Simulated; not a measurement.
# The cost of calculations on Zr7O15F

The system is a supercell of composition Zr7O15F with a charge of −3 per cell. A run at the HSE06 level (23 atoms, 1×1×1 shifted k mesh) needed 21 s, on one NVIDIA H100 GPU and 2 threads of an AMD EPYC 7R13 (Zen 3), building on an earlier run. Every run below took under a minute.

Cell: 23 atoms, edges of 7.357 Å, angles of 121°, 121° and 88.2°, 12.05 Å³ per atom. Single points with forces, run with an electronic-structure code. Settings: a 1×1×1 shifted k mesh; no spin polarisation. Each one ran with one NVIDIA H100 GPU and 2 threads of an AMD EPYC 7R13 (Zen 3).

| Method | Basis | Gap (eV) | Largest force (eV/Å) | Wall time | Notes |
| --- | --- | --- | --- | --- | --- |
| PBE | PAW, 550 eV | 4.24 | 0.039 | 20 s |  |
| r²SCAN | PAW, 500 eV | 4.72 | 0.142 | 20 s |  |
| HSE06 | PAW, 420 eV | 5.88 | 0.340 | 21 s | started from an earlier run; also populations and analysis of states |

No ratio to PBE is drawn for r²SCAN or HSE06, since the runs differ in settings.

Times are wall-clock times, each measured once on a host shared with other jobs, which makes it rough. Other jobs may have used the GPU too. The program was a development build of December 2026, and later builds may differ in speed. Gaps lie between the cell's highest filled and lowest empty level on the k mesh. The 1×1×1 mesh is coarse, and a denser one would cost more. Results belong to these settings; their convergence is not shown here.
